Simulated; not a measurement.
# What PBE and PBE0 cost for Si4O4

Si4O4 has 8 atoms, and is taken here with a charge of +1 and with spin multiplicity 2. A geometry optimisation at the PBE0-D4/def2-TZVPP level (292 basis functions) needed 3.0 min, on 4 threads of an Intel Xeon Platinum 8488C (Sapphire Rapids).

Neighbour distances at the start: Si–Si 2.44 Å, Si–O 1.65 to 1.78 Å. Geometry optimisations, run with an electronic-structure code. Settings: unrestricted.
- PBE-D4 (def2-SVP, 128 functions): 18 s on 4 threads of an Arm Neoverse V2; energy −1457.34694 hartree
- HF (6-31G*, 136 functions): 30 s on 4 threads of an Arm Neoverse V2; energy −1455.13209 hartree
- PBE0-D4 (def2-TZVPP, 292 functions): 3.0 min on 4 threads of an Intel Xeon Platinum 8488C (Sapphire Rapids); energy −1458.23679 hartree

No ratio to PBE-D4/def2-SVP is drawn for PBE0-D4/def2-TZVPP, since the runs differ in hardware and settings.

The PBE0-D4/def2-TZVPP run was launched with `dft run input.yaml --threads 4 --pin off --max-ram 10240MiB --backend cpu --events-out ev --progress --plain --runs-dir out`.

Times are wall-clock times, each measured once on a host shared with other jobs, which makes it rough. The times of the program are those of a development build of December 2026. Unless noted, its times include a search for a lower state from other starts. Results belong to these settings; their convergence is not shown here.
